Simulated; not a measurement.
# Timings for C3HF2: HF and r²SCAN

C3HF2 has 6 atoms, and is taken here with a charge of −1 and with spin multiplicity 1. A run at the r²SCAN-D4/def2-SVPD level (114 basis functions) finished in 1.6 s, on 2 threads of an Arm Neoverse V1. Every run below took under ten seconds.

Neighbour distances: C–F 1.51 Å, C–C 1.27 to 1.35 Å, F–H 0.96 Å. No bond of normal length joins C3F and HF, which come within 1.55 Å. Single points, computed with an electronic-structure code. Hardware for each run: 2 threads of an Arm Neoverse V1.
- r²SCAN-D4 (def2-SVPD, 114 functions; no search from other starts): 1.6 s; energy −314.08246 hartree
- HF (STO-3G, 26 functions): 0.10 s; energy −308.46419 hartree

No cost ratio is given, since the runs differ in settings.

The r²SCAN-D4/def2-SVPD run was launched with `dft run input.yaml --threads 2 --pin off --max-ram 4350MiB --events-out events.jsonl --progress --plain --runs-dir runs`.

Each time is the wall time of a single run on a host shared with other jobs, which makes it rough. The times of the program are those of a development build of December 2026. Unless noted, its times include a search for a lower state from other starts. Results belong to these settings; their convergence is not shown here.
